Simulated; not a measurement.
# Timings for C2H2AlFTe: LDA, CCSD(T) and more

C2H2AlFTe (SMILES C=[C]1[Te][Al]1[F]) has 7 atoms, and is taken here as neutral and with spin multiplicity 1. A run at the CCSD(T)/def2-TZVPP level (213 basis functions) needed 2.0 min, on 4 threads of an Arm Neoverse V2. Every run below took under five minutes.

Neighbour distances include: Al–Te 2.43 Å, C–Te 2.26 Å, Al–F 1.64 Å, Al–C 1.88 Å. Single points, run with an electronic-structure code. Settings: core potential. Each one ran with 4 threads of an Arm Neoverse V2.

| Method | Basis | Energy (hartree) | Correlation energy (hartree) | HOMO–LUMO gap (eV) | Dipole (D) | Wall time | Notes |
| --- | --- | --- | --- | --- | --- | --- | --- |
| LDA | def2-TZVPP (213 functions) | −685.06543 | – | 2.61 | – | 1.2 s |  |
| BLYP-D4 | def2-TZVPP (213 functions) | −687.78061 | – | 2.57 | – | 1.9 s |  |
| B97M-V | def2-TZVPP (213 functions) | −687.74422 | – | 3.01 | – | 8.0 s |  |
| r²SCAN-D4 | def2-TZVPP (213 functions) | −687.84199 | – | 3.09 | 0.84 | 4.6 s | also forces |
| HSE06-D4 | def2-TZVPP (213 functions) | −687.54164 | – | 3.61 | – | 2.9 s |  |
| PBE0-D4 | def2-TZVPP (213 functions) | −687.55751 | – | 4.36 | – | 2.7 s |  |
| r²SCANh-D4 | def2-TZVPP (213 functions) | −687.81792 | – | 3.70 | – | 4.7 s |  |
| B2PLYP | def2-TZVPP (213 functions) | −687.43630 | – | – | – | 5.5 s | 12 frozen orbitals |
| MP2 | def2-QZVPP (383 functions) | −686.70972 | −1.30800 | – | – | 18 s | 12 frozen orbitals |
| RPA@PBE | def2-TZVPP (213 functions) | −686.90043 | −1.57570 | – | – | 7.5 s | 12 frozen orbitals |
| CCSD(T) | def2-TZVPP (213 functions) | −686.50988 | −1.12445 | – | – | 2.0 min | 12 frozen orbitals |

On like hardware and at like settings, B2PLYP/def2-TZVPP took about 4.6 times as long as LDA/def2-TZVPP, RPA@PBE/def2-TZVPP about 6.3 times and CCSD(T)/def2-TZVPP about 99 times. No ratio to LDA/def2-TZVPP is drawn for r²SCAN-D4/def2-TZVPP or MP2/def2-QZVPP, since the runs differ in settings.

The CCSD(T)/def2-TZVPP run was launched with `dft run in.yaml --threads 4 --pin off --events-out ev --progress --plain --max-ram 10444MiB`.

Each time is the wall time of a single run on a host shared with other jobs, which makes it rough. The times of the program are those of a development build of December 2026. Unless noted, its times include a search for a lower state from other starts. The results hold for the settings shown, and need not be converged.
